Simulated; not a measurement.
CH3GeNO: results and run times by method

CH3GeNO has 7 atoms, and is taken here as neutral and with spin multiplicity 3, which need not be its ground state. A run at the PBE0-D4/def2-TZVP level (159 basis functions) took 4.3 s, on 4 threads of an Intel Xeon Platinum 8581C (Emerald Rapids).

Neighbour distances: Ge–N 1.82 Å, C–O 1.18 Å, C–N 1.20 Å, Ge–H 1.53 Å. Single points, run with an electronic-structure code. Settings: unrestricted. Each run used 4 threads of an Intel Xeon Platinum 8581C (Emerald Rapids).

Method     Basis                      Energy (hartree)  Wall time  Notes
PBE-D4     def2-TZVP (159 functions)  −2246.24790       2.3 s      no search from other starts; started from an earlier run
r²SCAN-D4  def2-TZVP (159 functions)  −2246.64850       4.4 s      no search from other starts; started from an earlier run
PBE0-D4    def2-TZVP (159 functions)  −2246.28857       4.3 s      no search from other starts
PBE0-DH    STO-3G (36 functions)      −2220.01281       1.8 s      12 frozen orbitals; also forces

No ratio to PBE-D4/def2-TZVP is drawn for r²SCAN-D4/def2-TZVP, PBE0-D4/def2-TZVP or PBE0-DH/STO-3G, because of different settings or a start from an earlier run.

The PBE0-D4/def2-TZVP run was launched with:
    dft run in.yaml --threads 4 --pin off --events-out ev --progress --plain --max-ram 3916MiB

Each time is the wall time of a single run on a host shared with other jobs, which makes it rough. The program was a development build of December 2026, and later builds may differ in speed. Unless noted, its times include a search for a lower state from other starts. Results belong to these settings; their convergence is not shown here.
